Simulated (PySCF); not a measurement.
# Timings for PrB2H8: revPBE and M06-L

PrB2H8 has 11 atoms, and is taken here with a charge of +2 and with spin multiplicity 1. A run at the M06-L level (98 basis functions) needed 36 s in PySCF, on 2 threads of an Intel Xeon at 2.5 GHz (Skylake/Cascade Lake), building on an earlier run. Every run below took under a minute.

Neighbour distances: Pr–B 2.36 Å, Pr–H 2.07 to 2.22 Å, B–H 1.20 to 1.31 Å. Single points with forces, run with PySCF 2.14.0. Settings: Pr lcecp-2-SVP with ECP47, B def2-SVP, H def2-SVP (98 functions); density fitting; one f electron in the core, outside the multiplicity; started from an earlier run. Each one ran with 2 threads of an Intel Xeon at 2.5 GHz (Skylake/Cascade Lake).
- revPBE: 28 s; energy −93.02348 hartree, HOMO–LUMO gap 3.11 eV
- M06-L: 36 s; energy −93.00874 hartree, HOMO–LUMO gap 3.56 eV

No ratio is drawn from the two times, because of a start from an earlier run.

The M06-L run was launched with `OMP_NUM_THREADS=2 python run.py`.

Times are wall-clock times, each measured once on a shared host, where other jobs can slow it. The results hold for the settings shown, and need not be converged.
